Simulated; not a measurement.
Timings for AlSnH3SO: HF and r²SCAN

AlSnH3SO (SMILES [OH][Sn]#[S][AlH2]) has 7 atoms, and is taken here as neutral and with spin multiplicity 1. A run at the r²SCAN-D4/def2-SVP level (91 basis functions) took 1.3 s, on 1 thread of an Intel Xeon 6975P-C (Granite Rapids).

Neighbour distances include: Sn–S 2.48 Å, Sn–O 2.00 Å, Al–S 2.16 Å, Al–H 1.54 Å. Single points, run with an electronic-structure code. Each run used 1 thread of an Intel Xeon 6975P-C (Granite Rapids).

Method     Basis                    Energy (hartree)  Wall time  Notes
r²SCAN-D4  def2-SVP (91 functions)  −931.74581        1.3 s      no search from other starts; core potential
HF         STO-3G (53 functions)    −6671.06445       0.50 s

No cost ratio is given, since the runs differ in settings.

The r²SCAN-D4/def2-SVP run was launched with:
    dft run input.yaml --threads 1 --pin off --max-ram 2610MiB --events-out events.jsonl --progress --plain --runs-dir runs

Times are wall-clock times, each measured once on a host shared with other jobs, which makes it rough. The times of the program are those of a development build of December 2026. Unless noted, its times include a search for a lower state from other starts. The results hold for the settings shown, and need not be converged.
